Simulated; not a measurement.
# What PBE and CCSD(T) cost for CH2ClFSi

CH2ClFSi has 6 atoms, and is taken here as neutral and with spin multiplicity 1. A run at the CCSD(T)/def2-TZVPP level (174 basis functions) finished in 52 s, on 2 threads of an Arm Neoverse V1. Every run below took under a minute.

Neighbour distances: Si–C 1.73 Å, C–F 1.35 Å, Cl–H 1.28 Å, C–H 1.10 Å. No bond of normal length joins CHFSi and HCl, which come within 2.05 Å. Single points, run with an electronic-structure code. Settings: def2-TZVPP (174 functions). Each one ran with 2 threads of an Arm Neoverse V1.
- PBE-D4: 2.4 s; energy −888.34246 hartree
- r²SCAN-D4: 4.6 s; energy −888.69018 hartree
- B3LYP-D4: 2.9 s; energy −888.86385 hartree
- PBE0-D4: 3.1 s; energy −888.40050 hartree, HOMO–LUMO gap 3.31 eV
- ωB97M-V: 9.0 s; energy −888.73569 hartree
- CCSD(T) (12 frozen orbitals): 52 s; energy −887.64953 hartree, correlation energy −0.77858 hartree

On like hardware and at like settings, r²SCAN-D4 took about 2.0 times as long as PBE-D4, ωB97M-V about 3.8 times and CCSD(T) about 22 times.

The CCSD(T) run was launched with `dft run in.yaml --threads 2 --pin off --events-out ev --progress --plain --max-ram 4352MiB`.

Times are wall-clock times, each measured once on a host shared with other jobs, which makes it rough. The program was a development build of December 2026, and later builds may differ in speed. Unless noted, its times include a search for a lower state from other starts. Results belong to these settings; their convergence is not shown here.
